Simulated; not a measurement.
# How long does PBE0 take for ZrS3?

ZrS3 has 4 atoms, and is taken here as neutral and with spin multiplicity 3, which need not be its ground state. A run at the PBE0-D4/def2-TZVPD level (178 basis functions) took 33 s, on 4 threads of an Arm Neoverse V1. Every run below took under a minute.

Neighbour distances: Zr–S 2.33 Å. Single points, run with an electronic-structure code. Settings: def2-TZVPD (178 functions); unrestricted; no search from other starts; core potential. Hardware for each run: 4 threads of an Arm Neoverse V1.
- PBE-D4 (started from an earlier run): 23 s; energy −1241.24676 hartree
- r²SCAN-D4 (started from an earlier run): 38 s; energy −1241.67435 hartree
- PBE0-D4: 33 s; energy −1241.29492 hartree

No ratio to PBE-D4 is drawn for r²SCAN-D4 or PBE0-D4, because of different settings or a start from an earlier run.

The PBE0-D4 run was launched with `dft run in.yaml --threads 4 --pin off --events-out ev --progress --plain --max-ram 3916MiB`.

Each time is the wall time of a single run on a host shared with other jobs, which makes it rough. The program was a development build of December 2026, and later builds may differ in speed. Results belong to these settings; their convergence is not shown here.
